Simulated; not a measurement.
# CH7BGeO2 at 8 levels of theory: results, times and hardware

CH7BGeO2 (SMILES [CH3][GeH]([OH])[BH]O) has 12 atoms, and is taken here as neutral and with spin multiplicity 1. A run at the CCSD(T)/def2-TZVPP level (270 basis functions) finished in 5.4 min, on 4 threads of an Arm Neoverse V2. Every run below took under ten minutes.

Neighbour distances include: Ge–O 1.80 Å, Ge–C 1.95 Å, B–Ge 2.09 Å, B–O 1.35 Å. Single points, computed with an electronic-structure code. Each run used 4 threads of an Arm Neoverse V2.

| Method | Basis | Energy (hartree) | Correlation energy (hartree) | HOMO–LUMO gap (eV) | Dipole (D) | Wall time | Notes |
| --- | --- | --- | --- | --- | --- | --- | --- |
| PBE-D4 | def2-TZVPP (270 functions) | −2294.20371 | – | 3.84 | 1.45 | 2.7 s | also forces |
| r²SCAN-D4 | def2-TZVPP (270 functions) | −2294.65217 | – | 4.39 | 1.46 | 5.5 s | also forces |
| PBE0-D4 | def2-TZVPP (270 functions) | −2294.27235 | – | 6.12 | – | 3.5 s |  |
| ωB97M-V | def2-TZVPP (270 functions) | −2294.57180 | – | 10.23 | 1.49 | 13 s | also forces |
| ωB97X-V | def2-TZVPP (270 functions) | −2294.51911 | – | 10.62 | – | 9.0 s |  |
| B2PLYP | def2-TZVPP (270 functions) | −2294.24654 | – | – | – | 6.5 s | 13 frozen orbitals |
| MP2 | def2-QZVPP (527 functions) | −2293.27368 | −1.34086 | – | – | 31 s | 13 frozen orbitals |
| CCSD(T) | def2-TZVPP (270 functions) | −2292.97030 | −1.08973 | – | – | 5.4 min | 13 frozen orbitals |

At the same numerical settings on the same kind of machine, r²SCAN-D4/def2-TZVPP took about 2.0 times as long as PBE-D4/def2-TZVPP, and ωB97M-V/def2-TZVPP about 4.8 times. No ratio to PBE-D4/def2-TZVPP is drawn for the other higher levels, since the runs differ in settings.

The CCSD(T)/def2-TZVPP run was launched with `dft run in.yaml --threads 4 --pin off --events-out ev --progress --plain --max-ram 10444MiB`.

Times are wall-clock times, each measured once on a shared host, where other jobs can slow it. The times of the program are those of a development build of December 2026. Unless noted, its times include a search for a lower state from other starts. Results belong to these settings; their convergence is not shown here.
